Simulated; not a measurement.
Timings for C8H11N: r²SCAN, PBE0 and more

C8H11N (SMILES CC1CCn2cccc21) has 20 atoms, and is taken here as neutral and with spin multiplicity 1. A run at the PBE0-D4/def2-TZVP level (345 basis functions) finished in 5.4 s, on 4 threads of an AMD EPYC 7R43 (Zen 3). Every run below took under ten seconds.

Neighbour distances: C–N 1.35 to 1.44 Å, C–C 1.37 to 1.55 Å, C–H 1.07 to 1.10 Å. Single points, computed with an electronic-structure code. Hardware for each run: 4 threads of an AMD EPYC 7R43 (Zen 3).

Method     Basis                     Energy (hartree)  Wall time  Notes
r²SCAN-D4  def2-SVP (181 functions)  −365.73582        2.1 s      no search from other starts
HF         STO-3G (56 functions)     −359.39826        0.32 s

No ratio is drawn from the two times, since the runs differ in settings.

Another geometry was used too. Neighbour distances: C–N 1.37 to 1.45 Å, C–C 1.38 to 1.56 Å, C–H 1.09 to 1.11 Å. Single point, run with an electronic-structure code. Settings: def2-TZVP (345 functions). PBE0-D4 took 5.4 s on 4 threads of an AMD EPYC 7R43 (Zen 3). Result: energy −365.92594 hartree.

The PBE0-D4/def2-TZVP run was launched with:
    dft run input.yaml --threads 4 --pin off --max-ram 8700MiB --events-out events.jsonl --progress --plain --runs-dir runs

Times are wall-clock times, each measured once on a shared host, where other jobs can slow it. The program was a development build of December 2026, and later builds may differ in speed. Unless noted, its times include a search for a lower state from other starts. Results belong to these settings; their convergence is not shown here.
